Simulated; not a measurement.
# How long does PBE0 take for C5H4OSe?

C5H4OSe (SMILES O=Cc1ccc[se]1) has 11 atoms, and is taken here as neutral and with spin multiplicity 3, which need not be its ground state. A run at the PBE0/def2-SVPD level (196 basis functions) needed 88 s, on 4 threads of an Arm Neoverse V1. Every run below took under five minutes.

Neighbour distances: C–Se 1.85 to 1.86 Å, C–O 1.21 Å, C–C 1.37 to 1.46 Å, C–H 1.09 to 1.12 Å. Single point, run with an electronic-structure code. Settings: def2-SVPD (196 functions); unrestricted. PBE0 took 88 s on 4 threads of an Arm Neoverse V1. Result: energy −2668.51662 hartree.

Another geometry was used too. Neighbour distances: C–Se 1.84 to 1.87 Å, C–O 1.21 Å, C–C 1.37 to 1.44 Å, C–H 1.08 to 1.11 Å. Single point, run with an electronic-structure code. Settings: def2-SVP (136 functions); unrestricted; no search from other starts. r²SCAN-D4 took 8.4 s on 4 threads of an Arm Neoverse V1. Result: energy −2668.94301 hartree.

The PBE0/def2-SVPD run was launched with `dft run input.yaml --threads 4 --pin off --max-ram 7830MiB --events-out events.jsonl --progress --plain --runs-dir runs`.

Each time is the wall time of a single run on a shared host, where other jobs can slow it. The program was a development build of December 2026, and later builds may differ in speed. Unless noted, its times include a search for a lower state from other starts. The results hold for the settings shown, and need not be converged.
